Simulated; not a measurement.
# C4H6N2SeSi at 3 levels of theory: results, times and hardware

C4H6N2SeSi (SMILES [SiH3]N=Cc1c[se]cn1) has 14 atoms, and is taken here as neutral and with spin multiplicity 1. A run at the CCSD(T)/def2-SVP level (164 basis functions) took 1.7 min, on 2 threads of an Intel Xeon at 2.7 GHz. Every run below took under five minutes.

Neighbour distances include: C–Se 1.86 to 1.90 Å, Si–N 1.76 Å, C–N 1.27 to 1.38 Å, C–C 1.38 to 1.48 Å. Single points, run with an electronic-structure code. Each run used 2 threads of an Intel Xeon at 2.7 GHz.

| Method | Basis | Energy (hartree) | Correlation energy (hartree) | Wall time | Notes |
| --- | --- | --- | --- | --- | --- |
| MP2 | def2-TZVPP (360 functions) | −2954.13956 | −1.42401 | 31 s | 20 frozen orbitals |
| CCSD(T) | def2-SVP (164 functions) | −2953.28412 | −1.27055 | 1.7 min | 20 frozen orbitals |

No cost ratio is given, since the runs differ in settings.

Another geometry was used too. Neighbour distances include: C–Se 1.85 to 1.89 Å, Si–N 1.73 Å, C–N 1.25 to 1.36 Å, C–C 1.37 to 1.46 Å. Single point, run with an electronic-structure code. Settings: def2-SVP (164 functions); no search from other starts. r²SCAN-D4 took 4.5 s on 2 threads of an Intel Xeon at 2.7 GHz. Result: energy −2955.79859 hartree, HOMO–LUMO gap 2.94 eV.

The CCSD(T)/def2-SVP run was launched with `dft run input.yaml --threads 2 --pin off --max-ram 5220MiB --events-out events.jsonl --progress --plain --runs-dir runs`.

Times are wall-clock times, each measured once on a shared host, where other jobs can slow it. The times of the program are those of a development build of December 2026. Unless noted, its times include a search for a lower state from other starts. Results belong to these settings; their convergence is not shown here.
